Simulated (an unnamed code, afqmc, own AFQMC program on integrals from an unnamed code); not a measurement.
# Timings for BS: PBE, CCSD(T) and more

BS has 2 atoms, and is taken here as neutral and with spin multiplicity 2. A run at the CCSD(T)/def2-QZVPP level (127 basis functions) needed 7.5 s in the unnamed code, on one NVIDIA H100 GPU and 1 thread of an AMD EPYC 7R13 (Zen 3).

Neighbour distances: B–S 1.61 Å. The geometry need not be a minimum. Single points, computed with the unnamed code.

| Method | Basis | Energy (hartree) | Correlation energy (hartree) | Wall time | Hardware | Notes |
| --- | --- | --- | --- | --- | --- | --- |
| BLYP | cc-pVDZ (32 functions) | −422.96526 | – | 0.45 s | 1 thread, AMD EPYC 7R13 (Zen 3) | unrestricted |
| PBE | cc-pVDZ (32 functions) | −422.76315 | – | 0.46 s | 1 thread, AMD EPYC 7R13 (Zen 3) | unrestricted |
| r²SCAN | cc-pVDZ (32 functions) | −422.93457 | – | 0.97 s | 1 thread, AMD EPYC 7R13 (Zen 3) | unrestricted |
| HF | cc-pVDZ (32 functions) | −422.17143 | – | 0.21 s | 1 thread, AMD EPYC 7R13 (Zen 3) | unrestricted |
| B3LYP | cc-pVDZ (32 functions) | −422.99239 | – | 0.55 s | 1 thread, AMD EPYC 7R13 (Zen 3) | unrestricted |
| PBE0 | cc-pVDZ (32 functions) | −422.79866 | – | 0.61 s | 1 thread, AMD EPYC 7R13 (Zen 3) | unrestricted |
| ωB97M-V | cc-pVDZ (32 functions) | −422.94087 | – | 2.0 s | 1 thread, AMD EPYC 7R13 (Zen 3) | unrestricted |
| PBE-QIDH | cc-pVDZ (32 functions) | −422.68867 | – | 0.73 s | 1 thread, AMD EPYC 7R13 (Zen 3) | 6 frozen orbitals; unrestricted |
| MP2 | STO-3G (14 functions) | −417.54968 | −0.09164 | 0.15 s | 1 thread, Arm Neoverse V2 | 6 frozen orbitals; restricted open-shell |
| RPA@PBE | cc-pVDZ (32 functions) | −422.46829 | −0.31284 | 0.55 s | 1 thread, AMD EPYC 7R13 (Zen 3) | 6 frozen orbitals; unrestricted |
| MRCISD+Q(3,3) | cc-pVDZ (32 functions) | −422.37836 | – | 1.3 s | 1 thread, AMD EPYC 7R13 (Zen 3) | frozen core; restricted open-shell |
| CCSD(T) | cc-pVDZ (32 functions) | −422.37983 | −0.20839 | 1.0 s | 1 thread, AMD EPYC 7R13 (Zen 3) | 6 frozen orbitals; unrestricted |
| CCSD(T) | def2-QZVPP (127 functions) | −422.47846 | −0.28248 | 7.5 s | 1 × NVIDIA H100 + 1 thread, AMD EPYC 7R13 (Zen 3) | 6 frozen orbitals; unrestricted |
| CCSDT | 6-31++G** (42 functions) | −422.35620 | −0.20695 | 6.0 s | 1 thread, Arm Neoverse V2 | 6 frozen orbitals; unrestricted |
| CCSDT(Q) | cc-pVDZ (32 functions) | −422.38204 | −0.21060 | 6.0 s | 1 thread, AMD EPYC 7R13 (Zen 3) | 6 frozen orbitals; unrestricted |
| CCSDTQ | cc-pVDZ (32 functions) | −422.38187 | −0.21043 | 17 s | 1 × NVIDIA H100 + 5 threads, AMD EPYC 7R13 (Zen 3) | 6 frozen orbitals; unrestricted |
| full CI | cc-pVDZ (32 functions) | −422.38186 | – | 26 s | 1 × NVIDIA H100 + 5 threads, AMD EPYC 7R13 (Zen 3) | 6 frozen orbitals; restricted open-shell |

No ratio to PBE/cc-pVDZ is drawn for the higher levels, because of different hardware or settings or searches for a lower state. CCSDTQ/cc-pVDZ lies 2.04 millihartree below CCSD(T)/cc-pVDZ.

Another geometry was used too. Neighbour distances: B–S 1.69 Å. Single points, run with the unnamed code. Settings: aug-cc-pVTZ (96 functions); unrestricted. Hardware for each run: one NVIDIA H100 GPU and 2 threads of an AMD EPYC 7R13 (Zen 3).

| Method | Energy (hartree) | Correlation energy (hartree) | Wall time | Notes |
| --- | --- | --- | --- | --- |
| PBE | −422.78058 | – | 2.1 s |  |
| r²SCAN | −422.94955 | – | 2.2 s |  |
| PBE0 | −422.81308 | – | 2.7 s |  |
| B2PLYP | −422.84292 | – | 2.8 s | 6 frozen orbitals |
| RPA@PBE | −422.58223 | −0.41905 | 4.6 s | 6 frozen orbitals |

No ratio to PBE is drawn for the higher levels, because of searches for a lower state.

Neighbour distances: B–S 1.61 Å. Single point, computed with afqmc (an in-house AFQMC program). Settings: 6-31G (22 functions); unrestricted; 9 correlated electrons; integrals made beforehand. AFQMC/HF (phaseless, with the HF trial state; statistical error 0.85 millihartree) result: energy −422.22326 hartree.

The CCSD(T)/def2-QZVPP run was launched with `dft run in.yaml --threads 1 --pin off --events-out ev --progress --plain --max-ram 24576MiB --backend cuda --devices 0, --max-vram 18GiB`.

Each time is the wall time of a single run on a host shared with other jobs, which makes it rough. Other jobs may have used the GPU too. The unnamed code was a development build of December 2026, and later builds may differ in speed. Unless noted, its times include a search for a lower state from other starts. The results hold for the settings shown, and need not be converged.
